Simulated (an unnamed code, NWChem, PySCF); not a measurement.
# What CCSD(T) cost for SeF4

SeF4 (SMILES F[Se](F)(F)F) has 5 atoms, and is taken here as neutral and with spin multiplicity 1. A run at the CCSD(T)/def2-TZVPP level (172 basis functions) took 8.0 s in the unnamed code, on 4 threads of an Intel Xeon 6975P-C (Granite Rapids).

Neighbour distances: Se–F 1.69 to 1.77 Å. Single points, computed with the unnamed code. Each one ran with 4 threads of an Intel Xeon 6975P-C (Granite Rapids).

| Method | Basis | Energy (hartree) | Correlation energy (hartree) | HOMO–LUMO gap (eV) | Dipole (D) | Wall time | Notes |
| --- | --- | --- | --- | --- | --- | --- | --- |
| BLYP-D4 | def2-TZVPP (172 functions) | −2801.11534 | – | 5.15 | – | 0.70 s |  |
| revPBE-D4 | def2-TZVPP (172 functions) | −2800.76538 | – | 5.16 | – | 0.80 s |  |
| B97M-V | def2-TZVPP (172 functions) | −2800.50374 | – | 5.81 | – | 1.8 s |  |
| r²SCAN-D4 | def2-TZVPP (172 functions) | −2800.91636 | – | 5.59 | 1.67 | 1.2 s | also forces |
| CAM-B3LYP-D4 | def2-TZVPP (172 functions) | −2801.12088 | – | 10.17 | – | 1.1 s |  |
| HSE06-D4 | def2-TZVPP (172 functions) | −2800.40787 | – | 6.83 | – | 0.95 s |  |
| PBE0-D4 | def2-TZVPP (172 functions) | −2800.42016 | – | 7.62 | – | 0.85 s |  |
| B2PLYP | def2-TZVPP (172 functions) | −2800.49410 | – | – | – | 1.5 s | 13 frozen orbitals |
| MP2 | def2-QZVPP (317 functions) | −2799.48517 | −1.70486 | – | – | 6.0 s | 13 frozen orbitals |
| RPA@PBE | def2-TZVPP (172 functions) | −2799.53529 | −1.92325 | – | – | 1.6 s | 13 frozen orbitals |
| CCSD(T) | def2-TZVPP (172 functions) | −2799.04697 | −1.33896 | – | – | 8.0 s | 13 frozen orbitals |

At the same numerical settings on the same kind of machine, B2PLYP/def2-TZVPP took about 0.86 times as long as B97M-V/def2-TZVPP, RPA@PBE/def2-TZVPP about 0.89 times and CCSD(T)/def2-TZVPP about 4.6 times. A ratio under one can come from fewer iterations or a quieter host. No ratio to B97M-V/def2-TZVPP is drawn for HSE06-D4/def2-TZVPP, PBE0-D4/def2-TZVPP or MP2/def2-QZVPP, because of different settings or a very short run.

Another geometry was used too. Neighbour distances: Se–F 1.78 Å. Single points, run with PySCF 2.14.0.

| Method | Basis | Energy (hartree) | Correlation energy (hartree) | HOMO–LUMO gap (eV) | Dipole (D) | Hardware | Notes |
| --- | --- | --- | --- | --- | --- | --- | --- |
| PBE | def2-SVP (88 functions) | −2799.53728 | – | 5.46 | 2.47 | 1 thread, Arm Neoverse V2 |  |
| r²SCAN | def2-SVP (88 functions) | −2800.08223 | – | 6.16 | 2.61 | 1 thread, Arm Neoverse V2 |  |
| HF | def2-SVP (88 functions) | −2796.84267 | – | 16.76 | 3.30 | 1 thread, Intel Xeon at 2.7 GHz | also forces |
| B3LYP | def2-SVP (88 functions) | −2800.27240 | – | 7.92 | 2.74 | 1 thread, Arm Neoverse V2 |  |
| B2PLYP | def2-SVP (88 functions) | −2799.55779 | – | – | – | 1 thread, Arm Neoverse V2 | 13 frozen orbitals |
| MP2 | aug-cc-pVDZ (128 functions) | −2798.54162 | −1.02082 | – | – | 1 thread, Intel Xeon at 2.7 GHz | 13 frozen orbitals; also forces |
| CCSD(T) | def2-SVP (88 functions) | −2797.87958 | −1.03691 | – | – | 1 thread, Arm Neoverse V2 | 13 frozen orbitals |

Neighbour distances: Se–F 1.78 Å. Single points, run with NWChem 7.3.0. Each run used 1 thread of an Intel Xeon 6975P-C (Granite Rapids).

| Method | Basis | Energy (hartree) | Correlation energy (hartree) | HOMO–LUMO gap (eV) | Dipole (D) | Notes |
| --- | --- | --- | --- | --- | --- | --- |
| revTPSS | cc-pV(D+d)Z (83 functions) | −2800.07524 | – | 5.65 | 2.48 | also forces |
| HF | 3-21G (58 functions) | −2783.97222 | – | 16.57 | 3.79 | also forces |
| B3LYP | 6-31G* (95 functions) | −2800.58674 | – | 7.90 | 2.54 | Cartesian functions; also forces |
| CCSD(T) | 3-21G (58 functions) | −2784.54925 | −0.57703 | – | – |  |

No ratio to revTPSS/cc-pV(D+d)Z is drawn for B3LYP/6-31G* or CCSD(T)/3-21G, since the runs differ in settings.

The CCSD(T)/def2-TZVPP run was launched with `dft run in.yaml --threads 4 --pin off --events-out ev --progress --plain --max-ram 10444MiB`.

Times are wall-clock times, each measured once on a shared host, where other jobs can slow it. The times of the unnamed code are those of a development build of December 2026. Unless noted, its times include a search for a lower state from other starts. The results hold for the settings shown, and need not be converged.
